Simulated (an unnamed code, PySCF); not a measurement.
# How long does CCSD(T) take for CH2LiO?

CH2LiO has 5 atoms, and is taken here with a charge of +1 and with spin multiplicity 1. A run at the CCSD(T)/def2-TZVPPD level (133 basis functions) needed 3.1 s in the unnamed code, on 2 threads of an Intel Xeon 6975P-C (Granite Rapids). Every run below took under ten seconds.

Neighbour distances: C–O 1.21 Å, Li–O 1.78 Å, C–H 1.10 Å. Single points, computed with the unnamed code. Each one ran with 2 threads of an Intel Xeon 6975P-C (Granite Rapids).

| Method | Basis | Energy (hartree) | Correlation energy (hartree) | HOMO–LUMO gap (eV) | Wall time | Notes |
| --- | --- | --- | --- | --- | --- | --- |
| PBE-D4 | def2-TZVPPD (133 functions) | −121.73502 | – | – | 0.50 s |  |
| revPBE-D4 | def2-TZVPPD (133 functions) | −121.86077 | – | – | 0.55 s |  |
| B97M-V | def2-TZVPPD (133 functions) | −121.89266 | – | – | 1.8 s |  |
| r²SCAN-D4 | def2-TZVPPD (133 functions) | −121.82392 | – | – | 0.95 s |  |
| HF | STO-3G (17 functions) | −119.60205 | – | – | 0.05 s |  |
| B3LYP-D4 | def2-TZVPPD (133 functions) | −121.90348 | – | – | 0.70 s |  |
| HSE06-D4 | def2-TZVPPD (133 functions) | −121.73526 | – | – | 0.70 s |  |
| PBE0-D4 | def2-TZVPPD (133 functions) | −121.74182 | – | 6.81 | 0.60 s |  |
| B2PLYP | def2-TZVPPD (133 functions) | −121.80575 | – | – | 1.1 s | 2 frozen orbitals |
| MP2 | def2-QZVPPD (230 functions) | −121.66816 | −0.44536 | – | 2.3 s | 2 frozen orbitals |
| CCSD(T) | def2-TZVPPD (133 functions) | −121.66631 | −0.44916 | – | 3.1 s | 2 frozen orbitals |

With matching settings and hardware, B2PLYP/def2-TZVPPD took about 0.64 times as long as B97M-V/def2-TZVPPD, and CCSD(T)/def2-TZVPPD about 1.7 times. A ratio under one can come from fewer iterations or a quieter host. No ratio to B97M-V/def2-TZVPPD is drawn for the other higher levels, because of different settings or a very short run.

Another geometry was used too. Neighbour distances: C–O 1.21 Å, Li–O 1.78 Å, C–H 1.11 Å. Single points, run with PySCF 2.14.0 (with in-house routines). Settings: def2-TZVP (88 functions); density fitting. Each run used 1 thread of an Arm Neoverse N1.

| Method | Energy (hartree) | HOMO–LUMO gap (eV) |
| --- | --- | --- |
| PBE-D3(BJ) | −121.73409 | 3.91 |
| M06-L | −121.88622 | 4.50 |
| HF | −121.21497 | 14.09 |
| PBE0-D3(BJ) | −121.74067 | 6.81 |

No ratio to PBE-D3(BJ) is drawn for M06-L or PBE0-D3(BJ), because of different settings or a very short run.

The CCSD(T)/def2-TZVPPD run was launched with `dft run in.yaml --threads 2 --pin off --events-out ev --progress --plain --max-ram 5222MiB`.

Each time is the wall time of a single run on a host shared with other jobs, which makes it rough. The times of the unnamed code are those of a development build of December 2026. Unless noted, its times include a search for a lower state from other starts. Results belong to these settings; their convergence is not shown here.
